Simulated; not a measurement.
# What PBE and MP2 cost for C7H3NO5W

C7H3NO5W has 17 atoms, and is taken here as neutral and with spin multiplicity 3, which need not be its ground state. A run at the MP2/def2-SVP level (229 basis functions) finished in 20 s, on 4 threads of an Arm Neoverse V2, building on an earlier run. Every run below took under five minutes.

Neighbour distances: W–C 2.06 to 2.29 Å, C–O 1.15 to 1.16 Å, C–N 1.17 to 1.41 Å, C–H 1.10 Å. Single points, computed with an electronic-structure code. Settings: unrestricted; no search from other starts; core potential; started from an earlier run. Each run used 4 threads of an Arm Neoverse V2.
- PBE-D4 (def2-TZVP, 461 functions): 21 s; energy −766.14871 hartree
- r²SCAN-D4 (def2-TZVP, 461 functions): 48 s; energy −766.52946 hartree
- B3LYP-D4 (def2-TZVP, 461 functions): 46 s; energy −766.88551 hartree
- PBE0-D4 (def2-TZVP, 461 functions): 49 s; energy −766.04993 hartree
- r²SCANh-D4 (def2-TZVP, 461 functions): 67 s; energy −766.44723 hartree
- MP2 (def2-SVP, 229 functions; 13 frozen orbitals): 20 s; energy −763.71624 hartree, correlation energy −2.31266 hartree

No ratio to PBE-D4/def2-TZVP is drawn for the higher levels, because of different settings or a start from an earlier run.

The MP2/def2-SVP run was launched with `dft run in.yaml --threads 4 --pin off --events-out ev --progress --plain --max-ram 6963MiB`.

Times are wall-clock times, each measured once on a host shared with other jobs, which makes it rough. The times of the program are those of a development build of December 2026. The results hold for the settings shown, and need not be converged.
